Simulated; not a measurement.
# How long does RPA@PBE take for Na4I4?

Na4I4 has 8 atoms, and is taken here as neutral and with spin multiplicity 1. A run at the RPA@PBE/def2-TZVP level (328 basis functions) took 38 s, on 4 threads of an Arm Neoverse V2, building on an earlier run. Every run below took under a minute.

Neighbour distances: Na–I 3.05 Å, Na–Na 3.82 Å. Single points, run with an electronic-structure code. Settings: def2-TZVP (328 functions); no search from other starts; core potential; started from an earlier run. Each run used 4 threads of an Arm Neoverse V2.

| Method | Energy (hartree) | Correlation energy (hartree) | HOMO–LUMO gap (eV) | Wall time | Notes |
| --- | --- | --- | --- | --- | --- |
| PBE-D4 | −1839.97906 | – | 4.24 | 12 s | also forces |
| r²SCAN-D4 | −1840.85118 | – | 5.08 | 20 s |  |
| PBE0-D4 | −1840.15501 | – | 5.88 | 23 s |  |
| PBE-QIDH | −1839.40193 | – | – | 35 s | 20 frozen orbitals |
| MP2 | −1837.26706 | −2.69255 | – | 23 s | 20 frozen orbitals |
| RPA@PBE | −1838.00877 | −3.49095 | – | 38 s | 20 frozen orbitals |

No ratio to PBE-D4 is drawn for the higher levels, since the runs differ in settings.

The RPA@PBE run was launched with `dft run in.yaml --threads 4 --pin off --events-out ev --progress --plain --max-ram 4787MiB`.

Each time is the wall time of a single run on a shared host, where other jobs can slow it. The program was a development build of December 2026, and later builds may differ in speed. Results belong to these settings; their convergence is not shown here.
